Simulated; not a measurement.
# MgSi48C47: results and run times by method

The system is a supercell of composition MgSi48C47 with a charge of +1 per cell. A run at the HSE06 level (96 atoms, 1×1×1 shifted k mesh) finished in 33 s, on one NVIDIA GB200 GPU and 8 threads of an Arm Neoverse V2.

Cell: 96 atoms, edges of 9.234, 10.663 and 10.076 Å, angles of 90°, 10.33 Å³ per atom. Single point with forces, populations and analysis of states, computed with an electronic-structure code. Settings: plane waves to 420 eV with PAW; a 1×1×1 shifted k mesh; spin-polarised; symmetry off. HSE06 took 33 s on one NVIDIA GB200 GPU and 8 threads of an Arm Neoverse V2. Result: largest force 0.375 eV/Å.

At one k point in this cell, the results of HSE06 may be off.

Starting cell: 96 atoms, edges of 9.234, 10.663 and 10.076 Å, angles of 90°, 10.33 Å³ per atom. Its atoms' positions may differ from those above. Relaxation of the atoms, run with an electronic-structure code. Further output: populations. Settings: plane waves to 420 eV with PAW; a 1×1×1 shifted k mesh; spin-polarised; symmetry off. PBEsol took 24 s on one NVIDIA GB200 GPU and 8 threads of an Arm Neoverse V2. Result: gap 0.34 eV, net moment 1.00 μB.

The HSE06 run was launched with `dft run in.yaml --threads 8 --pin off --max-ram 118750MiB --runs-dir r --events-out ev --progress --plain --backend cuda --devices 0, --max-vram 170GiB`.

Times are wall-clock times, each measured once on a shared host, where other jobs can slow it. Other jobs may have used the GPU too. The program was a development build of December 2026, and later builds may differ in speed. With spin, its times can include a search for a lower state. Gaps lie between the cell's highest filled and lowest empty level on the k mesh. Some runs may not have reached the lowest state. Results belong to these settings; their convergence is not shown here.
